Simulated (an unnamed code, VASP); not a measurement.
# How long does r²SCAN take for AuSi2?

The system is a crystal of composition AuSi2. A run at the r²SCAN level (3 atoms, 10×10×10 k mesh) needed 3.2 min in VASP, with 1 MPI rank on an AMD EPYC (Zen 3).

Starting cell: 3 atoms, space group Fm-3m, edges of 4.080 Å, angles of 60°, 16.01 Å³ per atom. Relaxation of cell and atoms, run with the unnamed code. Settings: plane waves to 420 eV with PAW; a 6×6×6 k mesh; no spin polarisation; PBE. Result: relaxed volume 18.61 Å³/atom, no gap.

Another cell: 3 atoms, space group Fm-3m, edges of 4.059 Å, angles of 60°, 15.76 Å³ per atom. Single point with fields on a grid, computed with VASP 6.6.1. Settings: plane waves to 550 eV with PAW (Au, Si); a 10×10×10 k mesh; no spin polarisation. r²SCAN took 3.2 min with 1 MPI rank on an AMD EPYC (Zen 3). Result: no gap, pressure 23.2 GPa.

The time of r²SCAN includes a first step with PBE, which took 45 s.

Each step of the r²SCAN run was launched with `mpirun -np 1 vasp_std > vasp.out`.

Each time is the wall time of a single run on a shared host, where other jobs can slow it. The unnamed code was a development build of December 2026. Results belong to these settings; their convergence is not shown here.
